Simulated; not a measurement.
CHBF: results and run times by method

CHBF has 4 atoms, and is taken here with a charge of −1 and with spin multiplicity 1. A run at the CCSD(T)/def2-TZVPPD level (131 basis functions) finished in 2.6 s, on 2 threads of an AMD EPYC 9R45 (Zen 5). Every run below took under ten seconds.

Neighbour distances: C–F 1.39 Å, B–C 1.45 Å, C–H 1.09 Å. Single points, computed with an electronic-structure code. Settings: def2-TZVPPD (131 functions). Each one ran with 2 threads of an AMD EPYC 9R45 (Zen 5).

Method     Energy (hartree)  Correlation energy (hartree)  HOMO–LUMO gap (eV)  Wall time  Notes
PBE-D4     −163.16810        –                             –                   0.30 s
r²SCAN-D4  −163.26514        –                             –                   0.60 s
B3LYP-D4   −163.36525        –                             –                   0.45 s
PBE0-D4    −163.17006        –                             3.78                0.35 s
ωB97M-V    −163.30418        –                             –                   1.1 s
CCSD(T)    −163.05036        −0.54570                      –                   2.6 s      3 frozen orbitals

On like hardware and at like settings, CCSD(T) took about 2.3 times as long as ωB97M-V.

The CCSD(T) run was launched with:
    dft run in.yaml --threads 2 --pin off --events-out ev --progress --plain --max-ram 4352MiB

Each time is the wall time of a single run on a host shared with other jobs, which makes it rough. The program was a development build of December 2026, and later builds may differ in speed. Unless noted, its times include a search for a lower state from other starts. Results belong to these settings; their convergence is not shown here.
